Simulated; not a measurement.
# The cost of calculations on C2H5AlO2

C2H5AlO2 (SMILES C=[CH][Al]([OH])[OH]) has 10 atoms, and is taken here as neutral and with spin multiplicity 1. A run at the CCSD(T)/def2-TZVPP level (236 basis functions) finished in 1.9 min, on 4 threads of an Arm Neoverse V1. Every run below took under five minutes.

Neighbour distances include: Al–O 1.69 to 1.70 Å, Al–C 1.93 Å, C–C 1.33 Å, O–H 0.95 to 0.96 Å. Single points, run with an electronic-structure code. Hardware for each run: 4 threads of an Arm Neoverse V1.

| Method | Basis | Energy (hartree) | Correlation energy (hartree) | HOMO–LUMO gap (eV) | Dipole (D) | Wall time | Notes |
| --- | --- | --- | --- | --- | --- | --- | --- |
| PBE-D4 | def2-TZVPP (236 functions) | −471.90509 | – | 5.20 | 1.34 | 2.2 s | also forces |
| r²SCAN-D4 | def2-TZVPP (236 functions) | −472.15938 | – | 5.63 | 1.39 | 4.5 s | also forces |
| B3LYP-D4 | def2-TZVPP (236 functions) | −472.34704 | – | 6.80 | 1.42 | 3.9 s | also forces |
| PBE0-D4 | def2-TZVPP (236 functions) | −471.93515 | – | 7.28 | – | 2.5 s |  |
| ωB97X-V | def2-TZVPP (236 functions) | −472.18868 | – | 11.77 | – | 7.0 s |  |
| B2PLYP | def2-TZVPP (236 functions) | −472.02747 | – | – | – | 4.7 s | 9 frozen orbitals |
| MP2 | def2-QZVPP (448 functions) | −471.47050 | −0.94615 | – | – | 19 s | 9 frozen orbitals |
| CCSD(T) | def2-TZVPP (236 functions) | −471.44607 | −0.94013 | – | – | 1.9 min | 9 frozen orbitals |

On like hardware and at like settings, r²SCAN-D4/def2-TZVPP took about 2.0 times as long as PBE-D4/def2-TZVPP, and B3LYP-D4/def2-TZVPP about 1.8 times. No ratio to PBE-D4/def2-TZVPP is drawn for the other higher levels, since the runs differ in settings.

Neighbour distances at the start include: Al–O 1.72 Å, Al–C 1.95 Å, C–C 1.35 Å, O–H 0.97 Å. Geometry optimisations, computed with an electronic-structure code.

| Method | Basis | Energy (hartree) | Dipole (D) | Wall time | Hardware |
| --- | --- | --- | --- | --- | --- |
| r²SCAN-D4 | def2-SVP (99 functions) | −471.78462 | 1.46 | 80 s | 1 thread, Arm Neoverse V1 |
| PBE0-D4 | def2-TZVP (191 functions) | −471.93059 | 1.46 | 22 s | 4 threads, Arm Neoverse V1 |

No cost ratio is given, since the runs differ in hardware and settings.

The CCSD(T)/def2-TZVPP run was launched with `dft run in.yaml --threads 4 --pin off --events-out ev --progress --plain --max-ram 10444MiB`.

Times are wall-clock times, each measured once on a shared host, where other jobs can slow it. The program was a development build of December 2026, and later builds may differ in speed. Unless noted, its times include a search for a lower state from other starts. Results belong to these settings; their convergence is not shown here.
